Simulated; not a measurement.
# Timings for CH3LiO2: r²SCAN, CCSD(T) and more

CH3LiO2 (SMILES C=[O+][Li-][OH]) has 7 atoms, and is taken here as neutral and with spin multiplicity 1. A run at the CCSD(T)/def2-TZVPP level (154 basis functions) finished in 39 s, on 1 thread of an Arm Neoverse V2. Every run below took under a minute.

Neighbour distances: C–O 1.20 Å, Li–O 1.56 to 1.84 Å, O–H 0.95 Å, C–H 1.10 Å. Single points, computed with an electronic-structure code. Each one ran with 1 thread of an Arm Neoverse V2.

| Method | Basis | Energy (hartree) | Wall time | Notes |
| --- | --- | --- | --- | --- |
| r²SCAN-D4 | def2-SVP (66 functions) | −197.63408 | 1.5 s | no search from other starts |
| HF | STO-3G (23 functions) | −194.17333 | 0.14 s |  |

No cost ratio is given, since the runs differ in settings.

Another geometry was used too. Neighbour distances: C–O 1.23 Å, Li–O 1.59 to 1.90 Å, O–H 0.97 Å, C–H 1.12 Å. Single point, run with an electronic-structure code. Settings: def2-TZVPP (154 functions). CCSD(T) (3 frozen orbitals) took 39 s on 1 thread of an Arm Neoverse V2. Result: energy −197.62702 hartree, correlation energy −0.73530 hartree.

The CCSD(T)/def2-TZVPP run was launched with `dft run input.yaml --threads 1 --pin off --max-ram 2610MiB --events-out events.jsonl --progress --plain --runs-dir runs`.

Each time is the wall time of a single run on a host shared with other jobs, which makes it rough. The times of the program are those of a development build of December 2026. Unless noted, its times include a search for a lower state from other starts. Results belong to these settings; their convergence is not shown here.
